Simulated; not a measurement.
# CHSi3 at 2 levels of theory: results, times and hardware

CHSi3 (SMILES [SiH][C]1[Si][Si]1) has 5 atoms, and is taken here as neutral and with spin multiplicity 2. A run at the r²SCAN-D4/def2-SVP level (73 basis functions) needed 6.6 s, on 1 thread of an Arm Neoverse V1. Every run below took under ten seconds.

Neighbour distances: Si–Si 2.33 Å, Si–C 1.83 to 1.85 Å, Si–H 1.52 Å. Single points, run with an electronic-structure code. Settings: unrestricted. Each run used 1 thread of an Arm Neoverse V1.

| Method | Basis | Energy (hartree) | Wall time | Notes |
| --- | --- | --- | --- | --- |
| r²SCAN-D4 | def2-SVP (73 functions) | −906.63450 | 6.6 s | no search from other starts |
| HF | STO-3G (33 functions) | −894.58080 | 1.4 s |  |

No cost ratio is given, since the runs differ in settings. ⟨S²⟩ of the unrestricted determinant reaches 1.09, against 0.75 for a pure spin state.

The r²SCAN-D4/def2-SVP run was launched with `dft run input.yaml --threads 1 --pin off --max-ram 2610MiB --events-out events.jsonl --progress --plain --runs-dir runs`.

Each time is the wall time of a single run on a shared host, where other jobs can slow it. The program was a development build of December 2026, and later builds may differ in speed. Unless noted, its times include a search for a lower state from other starts. Results belong to these settings; their convergence is not shown here.
